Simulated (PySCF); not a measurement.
# Timings for EuHO2: TPSS and M06-L

EuHO2 has 4 atoms, and is taken here with a charge of −1 and with spin multiplicity 1. A run at the M06-L level (64 basis functions) finished in 5.5 s in PySCF, on 2 threads of an Intel Xeon Platinum 8488C (Sapphire Rapids), building on an earlier run. Every run below took under ten seconds.

Neighbour distances: Eu–O 2.04 to 2.30 Å, O–H 0.96 Å. Single points with forces, run with PySCF 2.14.0. Settings: Eu lcecp-0-SVP with ECP53, O def2-SVP, H def2-SVP (64 functions); density fitting; 7 f electrons in the core, outside the multiplicity; started from an earlier run. Hardware for each run: 2 threads of an Intel Xeon Platinum 8488C (Sapphire Rapids).

| Method | Energy (hartree) | HOMO–LUMO gap (eV) | Wall time |
| --- | --- | --- | --- |
| M06-L | −180.30590 | 1.14 | 5.5 s |
| TPSS | −180.35394 | 0.70 | 5.4 s |

No ratio is drawn from the two times, because of a start from an earlier run. The highest filled level lies above zero in at least one run, where the extra charge is then held only by the finite basis.

The M06-L run was launched with `OMP_NUM_THREADS=2 python run.py`.

Times are wall-clock times, each measured once on a host shared with other jobs, which makes it rough. The results hold for the settings shown, and need not be converged.
